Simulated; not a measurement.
# C6H10Si at 3 levels of theory: results, times and hardware

C6H10Si (SMILES C=CC=CC=C[SiH3]) has 17 atoms, and is taken here as neutral and with spin multiplicity 1. A run at the CCSD(T)/def2-SVP level (152 basis functions) took 2.5 min, on 2 threads of an AMD EPYC (Zen 3). Every run below took under five minutes.

Neighbour distances: Si–C 1.87 Å, C–C 1.36 to 1.45 Å, Si–H 1.51 Å, C–H 1.10 to 1.11 Å. Single points, computed with an electronic-structure code. Hardware for each run: 2 threads of an AMD EPYC (Zen 3).

| Method | Basis | Energy (hartree) | Correlation energy (hartree) | Wall time | Notes |
| --- | --- | --- | --- | --- | --- |
| MP2 | def2-TZVPP (368 functions) | −523.08972 | −1.09239 | 64 s | 11 frozen orbitals |
| CCSD(T) | def2-SVP (152 functions) | −522.65704 | −1.01571 | 2.5 min | 11 frozen orbitals |

No ratio is drawn from the two times, since the runs differ in settings.

Another geometry was used too. Neighbour distances: Si–C 1.87 Å, C–C 1.33 to 1.44 Å, Si–H 1.46 to 1.47 Å, C–H 1.08 to 1.09 Å. Single point, computed with an electronic-structure code. Settings: def2-SVP (152 functions); no search from other starts. r²SCAN-D4 took 7.2 s on 2 threads of an AMD EPYC (Zen 3). Result: energy −523.65178 hartree, HOMO–LUMO gap 3.25 eV.

The CCSD(T)/def2-SVP run was launched with `dft run input.yaml --threads 2 --pin off --max-ram 5220MiB --events-out events.jsonl --progress --plain --runs-dir runs`.

Each time is the wall time of a single run on a host shared with other jobs, which makes it rough. The times of the program are those of a development build of December 2026. Unless noted, its times include a search for a lower state from other starts. Results belong to these settings; their convergence is not shown here.
